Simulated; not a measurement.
# Timings for CH5GeInO: PBE0, CCSD(T) and more

CH5GeInO has 9 atoms, and is taken here as neutral and with spin multiplicity 1. A run at the CCSD(T)/def2-SVP level (111 basis functions) took 25 s, on 2 threads of an Intel Xeon at 2.7 GHz.

Neighbour distances include: In–Ge 3.18 Å, In–O 2.26 Å, Ge–O 2.01 Å, Ge–C 2.03 Å. Single points, computed with an electronic-structure code. Settings: core potential. Hardware for each run: 2 threads of an Intel Xeon at 2.7 GHz.
- PBE0 (def2-TZVPD, 232 functions; also forces): 11 s; energy −2383.17630 hartree, HOMO–LUMO gap 3.95 eV, dipole 2.94 D
- MP2 (def2-TZVPP, 230 functions; 15 frozen orbitals): 9.3 s; energy −2381.25823 hartree, correlation energy −0.95618 hartree
- CCSD(T) (def2-SVP, 111 functions; 15 frozen orbitals): 25 s; energy −2380.58616 hartree, correlation energy −0.69287 hartree

No ratio to PBE0/def2-TZVPD is drawn for MP2/def2-TZVPP or CCSD(T)/def2-SVP, since the runs differ in settings.

The CCSD(T)/def2-SVP run was launched with `dft run input.yaml --threads 2 --pin off --max-ram 4350MiB --events-out events.jsonl --progress --plain --runs-dir runs`.

Times are wall-clock times, each measured once on a host shared with other jobs, which makes it rough. The times of the program are those of a development build of December 2026. Unless noted, its times include a search for a lower state from other starts. Results belong to these settings; their convergence is not shown here.
